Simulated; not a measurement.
# CH5NTeZn at 3 levels of theory: results, times and hardware

CH5NTeZn has 9 atoms, and is taken here with a charge of +1 and with spin multiplicity 2. A run at the RPA@HF/def2-TZVPP level (246 basis functions) needed 19 s, on 4 threads of an Arm Neoverse V2. Every run below took under a minute.

Neighbour distances include: C–Te 2.14 Å, Zn–N 1.82 Å, Zn–C 1.93 Å, Te–H 1.66 Å. Single point with forces, computed with an electronic-structure code. Settings: def2-TZVPD (229 functions); unrestricted; core potential. PBE0-DH (11 frozen orbitals) took 38 s on 4 threads of an Arm Neoverse V2. Result: energy −2142.56566 hartree.

Another geometry was used too. Neighbour distances include: C–Te 2.16 Å, Zn–N 1.84 Å, Zn–C 1.89 Å, Te–H 1.63 Å. The geometry need not be a minimum. Single point, computed with an electronic-structure code. Settings: def2-TZVPP (246 functions); unrestricted; core potential. RPA@HF (no frozen orbitals) took 19 s on 4 threads of an Arm Neoverse V2. Result: energy −2141.73639 hartree, correlation energy −1.94544 hartree.

Another geometry was used too. Neighbour distances include: C–Te 2.16 Å, Zn–N 1.87 Å, Zn–C 1.70 Å, Te–H 1.58 Å. No bond of normal length joins CH3NTeZn, H and H, which come within 1.43 Å. The geometry need not be a minimum. Single point with forces, computed with an electronic-structure code. Settings: def2-SVP (110 functions); unrestricted; core potential. ωB97X took 35 s on 4 threads of an Arm Neoverse V2. Result: energy −2142.50903 hartree.

The RPA@HF/def2-TZVPP run was launched with `dft run in.yaml --threads 4 --pin off --events-out ev --progress --plain --max-ram 10444MiB`.

Each time is the wall time of a single run on a shared host, where other jobs can slow it. The times of the program are those of a development build of December 2026. Unless noted, its times include a search for a lower state from other starts. Results belong to these settings; their convergence is not shown here.
